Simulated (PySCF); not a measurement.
How long does PBE0 take for C5H6F2Se?

C5H6F2Se (SMILES C=CC(F)=C[Se]CF) has 14 atoms, and is taken here as neutral and with spin multiplicity 1. An NMR calculation at the PBE0/pcSseg-1 level (190 basis functions) needed 34 s in PySCF, on 1 thread of an Arm Neoverse V1. Every run below took under a minute.

Neighbour distances: C–Se 1.88 to 1.98 Å, C–F 1.35 to 1.36 Å, C–C 1.33 to 1.44 Å, C–H 1.08 to 1.09 Å. NMR calculations, run with PySCF 2.14.0 (with in-house routines). Settings: pcSseg-1 (190 functions); density fitting. Each run used 1 thread of an Arm Neoverse V1.

Method    Mean C shielding (ppm)  Mean H shielding (ppm)  HOMO–LUMO gap (eV)  Wall time  Notes
LDA       53.6                    25.14                   3.08                32 s
PBE0      61.6                    25.72                   4.93                34 s       also field gradients and a triplet excitation
mPW1PW91  60.6                    25.78                   4.94                36 s       also fields on a grid

No ratio to LDA is drawn for PBE0 or mPW1PW91, since the runs differ in settings.

Each time is the wall time of a single run on a shared host, where other jobs can slow it. Results belong to these settings; their convergence is not shown here.
